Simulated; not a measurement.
# CH10B2Si2 at 8 levels of theory: results, times and hardware

CH10B2Si2 (SMILES B[SiH](B)[SiH2]C) has 15 atoms, and is taken here as neutral and with spin multiplicity 1. A run at the CCSD(T)/def2-TZVPP level (317 basis functions) took 20 min, on 4 threads of an Arm Neoverse V2.

Neighbour distances include: Si–Si 2.38 Å, Si–C 1.87 Å, B–Si 1.98 Å, Si–H 1.49 Å. Single points, computed with an electronic-structure code. Each run used 4 threads of an Arm Neoverse V2.

| Method | Basis | Energy (hartree) | Correlation energy (hartree) | HOMO–LUMO gap (eV) | Dipole (D) | Wall time | Notes |
| --- | --- | --- | --- | --- | --- | --- | --- |
| PBE-D4 | def2-TZVPP (317 functions) | −672.33869 | – | 3.48 | 0.99 | 4.0 s | also forces |
| r²SCAN-D4 | def2-TZVPP (317 functions) | −672.67348 | – | 3.97 | 0.94 | 7.5 s | also forces |
| PBE0-D4 | def2-TZVPP (317 functions) | −672.42504 | – | 5.36 | – | 5.0 s |  |
| ωB97M-V | def2-TZVPP (317 functions) | −672.66786 | – | 9.15 | 0.78 | 18 s | also forces |
| ωB97X-V | def2-TZVPP (317 functions) | −672.67756 | – | 9.58 | – | 12 s |  |
| B2PLYP | def2-TZVPP (317 functions) | −672.44202 | – | – | – | 9.5 s | 13 frozen orbitals |
| MP2 | def2-QZVPP (611 functions) | −671.61174 | −0.67581 | – | – | 42 s | 13 frozen orbitals |
| CCSD(T) | def2-TZVPP (317 functions) | −671.65719 | −0.74325 | – | – | 20 min | 13 frozen orbitals |

At the same numerical settings on the same kind of machine, r²SCAN-D4/def2-TZVPP took about 1.9 times as long as PBE-D4/def2-TZVPP, and ωB97M-V/def2-TZVPP about 4.5 times. No ratio to PBE-D4/def2-TZVPP is drawn for the other higher levels, since the runs differ in settings.

The CCSD(T)/def2-TZVPP run was launched with `dft run in.yaml --threads 4 --pin off --events-out ev --progress --plain --max-ram 10444MiB`.

Each time is the wall time of a single run on a shared host, where other jobs can slow it. The program was a development build of December 2026, and later builds may differ in speed. Unless noted, its times include a search for a lower state from other starts. The results hold for the settings shown, and need not be converged.
